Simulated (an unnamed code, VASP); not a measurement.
# What r²SCAN cost for CaAgI3

The system is a crystal of composition CaAgI3. A relaxation of cell and atoms at the r²SCAN+rVV10 level (5 atoms, 4×4×4 k mesh) needed 44 s in the unnamed code, on 2 threads of an AMD EPYC 7R13 (Zen 3).

Starting cell: 5 atoms, space group Pm-3m, edges of 5.632 Å, angles of 90°, 35.74 Å³ per atom. Relaxation of cell and atoms, run with the unnamed code. Further output: fields on a grid. Settings: plane waves to 500 eV with PAW; a 4×4×4 k mesh; no spin polarisation. r²SCAN+rVV10 took 44 s on 2 threads of an AMD EPYC 7R13 (Zen 3). Result: relaxed volume 37.21 Å³/atom, no gap.

The cell is the same as at the start above. Single point, computed with VASP 6.6.1. Settings: plane waves to 520 eV with PAW (Ag, Ca_sv, I); a 4×4×4 k mesh; no spin polarisation; PBEsol. Result: no gap, pressure 0.0 GPa.

The r²SCAN+rVV10 run was launched with `dft run input.yaml --threads 2 --pin off --max-ram 29491MiB --backend cpu --events-out ev --progress --plain --runs-dir out`.

Times are wall-clock times, each measured once on a shared host, where other jobs can slow it. The times of the unnamed code are those of a development build of December 2026. Results belong to these settings; their convergence is not shown here.
